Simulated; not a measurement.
How long does r²SCAN take for TiSi2?

The system is a periodic cell of composition TiSi2. A run at the r²SCAN level (48 atoms, 2×2×2 k mesh) took 13 s, on 8 threads of an Arm Neoverse V2.

Cell: 48 atoms, space group Fddd, edges of 9.568, 9.568 and 9.814 Å, angles of 104.3°, 104.3° and 119.7°, 14.18 Å³ per atom. Single points with forces and stress, run with an electronic-structure code. Settings: a 2×2×2 k mesh; no spin polarisation.

Method  Basis                         Gap (eV)  Pressure (GPa)  Largest force (eV/Å)  Wall time  Hardware
LDA     PAW (an earlier set), 420 eV  none      −7.2            0.098                 5.5 s      8 threads, Arm Neoverse V2
PBE     PAW (an earlier set), 420 eV  none      −0.2            0.051                 5.6 s      8 threads, Arm Neoverse V2
r²SCAN  PAW (an earlier set), 500 eV  none      −2.3            0.020                 13 s       8 threads, Arm Neoverse V2
r²SCAN  PAW (an earlier set), 500 eV  none      −2.3            0.020                 3.0 s      1 × NVIDIA H100 + 2 threads, AMD EPYC 7R13 (Zen 3)

No ratio to PBE is drawn for r²SCAN (CPU) or r²SCAN (GPU), since the runs differ in hardware or settings.

The r²SCAN (CPU) run was launched with:
    dft run input.yaml --threads 8 --pin off --max-ram 19783MiB --backend cpu --events-out ev --progress --plain --runs-dir out

Times are wall-clock times, each measured once on a host shared with other jobs, which makes it rough. Other jobs may have used the GPU too. The program was a development build of December 2026, and later builds may differ in speed. Results belong to these settings; their convergence is not shown here.
